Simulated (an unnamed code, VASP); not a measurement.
The cost of calculations on C2H3Cl3

The system is a periodic cell of composition C2H3Cl3. A relaxation of cell and atoms at the r²SCAN-D3(BJ) level (32 atoms, 4×4×2 k mesh) needed 2.6 min in the unnamed code, on 8 threads of an Arm Neoverse V1.

Starting cell: 32 atoms, space group P2_1/c, edges of 5.122, 8.581 and 11.538 Å, angles of 90°, 92.4° and 90°, 15.83 Å³ per atom. Relaxation of cell and atoms, computed with the unnamed code. Further output: fields on a grid. Settings: plane waves to 500 eV with PAW; a 4×4×2 k mesh; no spin polarisation. r²SCAN-D3(BJ) took 2.6 min on 8 threads of an Arm Neoverse V1. Result: relaxed volume 15.25 Å³/atom, gap 5.50 eV.

The cell is the same as at the start above. Single point with forces and stress, computed with VASP 6.6.1. Settings: plane waves to 520 eV with PAW (C, Cl, H); a 4×4×2 k mesh; no spin polarisation; PBE-D3(BJ). Result: gap 5.01 eV, pressure −0.3 GPa, largest force 0.136 eV/Å.

The r²SCAN-D3(BJ) run was launched with:
    dft run input.yaml --threads 8 --pin off --max-ram 16384MiB --backend cpu --events-out ev --progress --plain --runs-dir out

Each time is the wall time of a single run on a host shared with other jobs, which makes it rough. The times of the unnamed code are those of a development build of December 2026. Gaps are read on the k mesh, which can miss the band edges. The results hold for the settings shown, and need not be converged.
